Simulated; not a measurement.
# What PBE and HSE06 cost for Si70PN96

The system is a supercell of composition Si70PN96. A run at the HSE06 level (167 atoms, 1×1×1 k mesh) needed 8.6 min, on 8 threads of an AMD EPYC 9R45 (Zen 5), building on an earlier run. Every run below took under ten minutes.

Cell: 167 atoms, edges of 13.273, 13.273 and 11.705 Å, angles of 90°, 90° and 120°, 10.69 Å³ per atom. Single points with forces, run with an electronic-structure code. Settings: a 1×1×1 k mesh; spin-polarised; total moment held.
- PBE (plane waves to 420 eV with PAW (an earlier set); started from an earlier run): 8.7 s on 8 threads of an AMD EPYC 9R45 (Zen 5); gap 0.31 eV, largest force 0.012 eV/Å, net moment 3.00 μB
- r²SCAN (plane waves to 500 eV with PAW (an earlier set)): 41 s on 8 threads of an AMD EPYC 9R45 (Zen 5); gap 0.67 eV, largest force 0.805 eV/Å, net moment 3.00 μB
- HSE06 (plane waves to 420 eV with PAW (an earlier set); started from an earlier run; also populations, field gradients and analysis of states): 8.6 min on 8 threads of an AMD EPYC 9R45 (Zen 5); gap 1.60 eV, largest force 1.373 eV/Å, net moment 3.00 μB
- HSE06 (plane waves to 420 eV with PAW (an earlier set); started from an earlier run; also populations, field gradients and analysis of states): 94 s on one NVIDIA H100 GPU and 4 threads of an AMD EPYC 7R13 (Zen 3); gap 1.60 eV, largest force 1.373 eV/Å, net moment 3.00 μB

No ratio to PBE is drawn for r²SCAN, HSE06 (CPU) or HSE06 (GPU), since the runs differ in hardware or settings. From PBE to HSE06 (CPU) the gap goes from 0.31 to 1.60 eV.

The HSE06 (CPU) run was launched with `dft run input.yaml --threads 8 --pin off --max-ram 19783MiB --backend cpu --events-out ev --progress --plain --runs-dir out`.

Times are wall-clock times, each measured once on a host shared with other jobs, which makes it rough. Other jobs may have used the GPU too. The times of the program are those of a development build of December 2026. With spin, its times can include a search for a lower state. Gaps lie between the cell's highest filled and lowest empty level on the k mesh. Results belong to these settings; their convergence is not shown here.
